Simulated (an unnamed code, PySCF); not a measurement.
# The cost of calculations on C4H14Si2

C4H14Si2 (SMILES CCC([SiH3])C[SiH3]) has 20 atoms, and is taken here as neutral and with spin multiplicity 1.

Neighbour distances: Si–C 1.90 to 1.91 Å, C–C 1.53 Å, Si–H 1.46 to 1.47 Å, C–H 1.09 to 1.10 Å. Single points, run with the unnamed code. Each run used 4 threads of an Arm Neoverse V1.

| Method | Basis | Energy (hartree) | Wall time | Notes |
| --- | --- | --- | --- | --- |
| r²SCAN-D4 | def2-SVP (162 functions) | −739.36706 | 2.8 s | no search from other starts |
| HF | STO-3G (52 functions) | −729.01369 | 0.24 s |  |

No cost ratio is given, since the runs differ in settings.

Neighbour distances: Si–C 1.90 to 1.91 Å, C–C 1.53 Å, Si–H 1.46 to 1.47 Å, C–H 1.09 to 1.10 Å. TDDFT calculation with polarisability, computed with PySCF 2.14.0 (with in-house routines). Settings: def2-SVPD (240 functions); density fitting; PBE0 (6 singlets and 2 triplets). Result: lowest singlet excitation 7.19 eV, HOMO–LUMO gap 8.32 eV.

The r²SCAN-D4/def2-SVP run was launched with `dft run input.yaml --threads 4 --pin off --max-ram 7830MiB --events-out events.jsonl --progress --plain --runs-dir runs`.

Times are wall-clock times, each measured once on a host shared with other jobs, which makes it rough. The unnamed code was a development build of December 2026, and later builds may differ in speed. Unless noted, its times include a search for a lower state from other starts. The results hold for the settings shown, and need not be converged.
